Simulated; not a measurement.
# Timings for Si2H5OF: PBE, CCSD(T) and more

Si2H5OF has 9 atoms, and is taken here as neutral and with spin multiplicity 1. A run at the CCSD(T)/def2-TZVPP level (216 basis functions) finished in 51 s, on 4 threads of an Arm Neoverse V2. Every run below took under a minute.

Neighbour distances: Si–Si 2.34 Å, Si–O 1.53 Å, Si–H 1.48 to 1.49 Å, F–H 0.96 Å. No bond of normal length joins Si2H4O and HF, which come within 1.68 Å. The geometry comes from a search for a transition state. Single points, computed with an electronic-structure code. Hardware for each run: 4 threads of an Arm Neoverse V2.

| Method | Basis | Energy (hartree) | Correlation energy (hartree) | HOMO–LUMO gap (eV) | Wall time | Notes |
| --- | --- | --- | --- | --- | --- | --- |
| BLYP-D4 | def2-TZVPP (216 functions) | −757.15109 | – | – | 1.3 s |  |
| PBE-D4 | def2-TZVPP (216 functions) | −756.68918 | – | – | 1.3 s |  |
| B97M-V | def2-TZVPP (216 functions) | −756.94818 | – | – | 4.7 s |  |
| r²SCAN-D4 | def2-TZVPP (216 functions) | −757.02775 | – | – | 2.3 s |  |
| HF | STO-3G (33 functions) | −745.87183 | – | – | 0.10 s |  |
| B3LYP-D4 | def2-TZVPP (216 functions) | −757.21916 | – | – | 1.6 s |  |
| PBE0-D4 | def2-TZVPP (216 functions) | −756.73887 | – | 5.59 | 1.8 s |  |
| ωB97M-V | def2-TZVPP (216 functions) | −757.05766 | – | – | 5.5 s |  |
| PBE-QIDH | def2-TZVPP (216 functions) | −756.54082 | – | – | 3.2 s | 12 frozen orbitals |
| MP2 | def2-QZVPP (404 functions) | −756.01647 | −0.81979 | – | 12 s | 12 frozen orbitals |
| RPA@PBE | def2-TZVPP (216 functions) | −756.35179 | −1.24747 | – | 3.3 s | 12 frozen orbitals |
| CCSD(T) | def2-TZVPP (216 functions) | −755.98743 | −0.81721 | – | 51 s | 12 frozen orbitals |

With matching settings and hardware, PBE-QIDH/def2-TZVPP took about 2.5 times as long as PBE-D4/def2-TZVPP, RPA@PBE/def2-TZVPP about 2.5 times and CCSD(T)/def2-TZVPP about 39 times. No ratio to PBE-D4/def2-TZVPP is drawn for MP2/def2-QZVPP, since the runs differ in settings.

The CCSD(T)/def2-TZVPP run was launched with `dft run in.yaml --threads 4 --pin off --events-out ev --progress --plain --max-ram 9574MiB`.

Each time is the wall time of a single run on a shared host, where other jobs can slow it. The program was a development build of December 2026, and later builds may differ in speed. Unless noted, its times include a search for a lower state from other starts. The results hold for the settings shown, and need not be converged.
